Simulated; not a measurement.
# C4H5N3OS at 3 levels of theory: results, times and hardware

C4H5N3OS (SMILES CSc1ncnn1C=O) has 14 atoms, and is taken here as neutral and with spin multiplicity 1. A run at the CCSD(T)/def2-SVP level (155 basis functions) needed 53 s, on 4 threads of an Arm Neoverse V1.

Neighbour distances include: C–S 1.73 to 1.81 Å, C–O 1.20 Å, N–N 1.36 Å, C–N 1.31 to 1.39 Å. Single points, computed with an electronic-structure code. Hardware for each run: 4 threads of an Arm Neoverse V1.
- MP2 (def2-TZVPP, 360 functions; 13 frozen orbitals): 12 s; energy −791.89707 hartree, correlation energy −1.63257 hartree
- CCSD(T) (def2-SVP, 155 functions; 13 frozen orbitals): 53 s; energy −791.08514 hartree, correlation energy −1.41457 hartree

No ratio is drawn from the two times, since the runs differ in settings.

Another geometry was used too. Neighbour distances include: C–S 1.72 to 1.81 Å, C–O 1.19 Å, N–N 1.36 Å, C–N 1.30 to 1.38 Å. Single point, run with an electronic-structure code. Settings: def2-SVP (155 functions); no search from other starts. r²SCAN-D4 took 2.3 s on 4 threads of an Arm Neoverse V1. Result: energy −792.43007 hartree.

The CCSD(T)/def2-SVP run was launched with `dft run input.yaml --threads 4 --pin off --max-ram 7830MiB --events-out events.jsonl --progress --plain --runs-dir runs`.

Each time is the wall time of a single run on a shared host, where other jobs can slow it. The program was a development build of December 2026, and later builds may differ in speed. Unless noted, its times include a search for a lower state from other starts. Results belong to these settings; their convergence is not shown here.
